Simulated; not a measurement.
# The cost of calculations on CBOP

CBOP (SMILES O=C=[B-]=[P]) has 4 atoms, and is taken here with a charge of −1 and with spin multiplicity 2. A run at the r²SCAN-D4/def2-SVPD level (87 basis functions) took 43 s, on 1 thread of an Arm Neoverse V1. Every run below took under a minute.

Neighbour distances: B–P 1.72 Å, C–O 1.22 Å, B–C 1.40 Å. Single points, computed with an electronic-structure code. Settings: unrestricted. Hardware for each run: 1 thread of an Arm Neoverse V1.
- r²SCAN-D4 (def2-SVPD, 87 functions; no search from other starts): 43 s; energy −479.22216 hartree
- HF (STO-3G, 24 functions): 1.6 s; energy −472.30241 hartree

No ratio is drawn from the two times, since the runs differ in settings. ⟨S²⟩ of the unrestricted determinant reaches 1.82, against 0.75 for a pure spin state.

The r²SCAN-D4/def2-SVPD run was launched with `dft run input.yaml --threads 1 --pin off --max-ram 2610MiB --events-out events.jsonl --progress --plain --runs-dir runs`.

Each time is the wall time of a single run on a host shared with other jobs, which makes it rough. The program was a development build of December 2026, and later builds may differ in speed. Unless noted, its times include a search for a lower state from other starts. Results belong to these settings; their convergence is not shown here.
